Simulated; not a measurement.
Timings for C3H6FIn: r²SCAN and PBE0

C3H6FIn (SMILES CC(F)[CH2][In]) has 11 atoms, and is taken here as neutral and with spin multiplicity 3, which need not be its ground state. A run at the PBE0/def2-SVPD level (163 basis functions) finished in 38 s, on 2 threads of an AMD EPYC (Zen 3). Every run below took under a minute.

Neighbour distances: In–C 2.33 Å, C–F 1.46 Å, C–C 1.50 to 1.51 Å, C–H 1.10 Å. Single point, run with an electronic-structure code. Settings: def2-SVPD (163 functions); unrestricted; core potential. PBE0 took 38 s on 2 threads of an AMD EPYC (Zen 3). Result: energy −407.43727 hartree.

Another geometry was used too. Neighbour distances: In–C 2.40 Å, C–F 1.49 Å, C–C 1.50 to 1.51 Å, C–H 1.09 to 1.10 Å. Single point, computed with an electronic-structure code. Settings: def2-SVP (112 functions); unrestricted; no search from other starts; core potential. r²SCAN-D4 took 14 s on 2 threads of an AMD EPYC (Zen 3). Result: energy −407.61132 hartree.

The PBE0/def2-SVPD run was launched with:
    dft run input.yaml --threads 2 --pin off --max-ram 4350MiB --events-out events.jsonl --progress --plain --runs-dir runs

Times are wall-clock times, each measured once on a host shared with other jobs, which makes it rough. The times of the program are those of a development build of December 2026. Unless noted, its times include a search for a lower state from other starts. The results hold for the settings shown, and need not be converged.
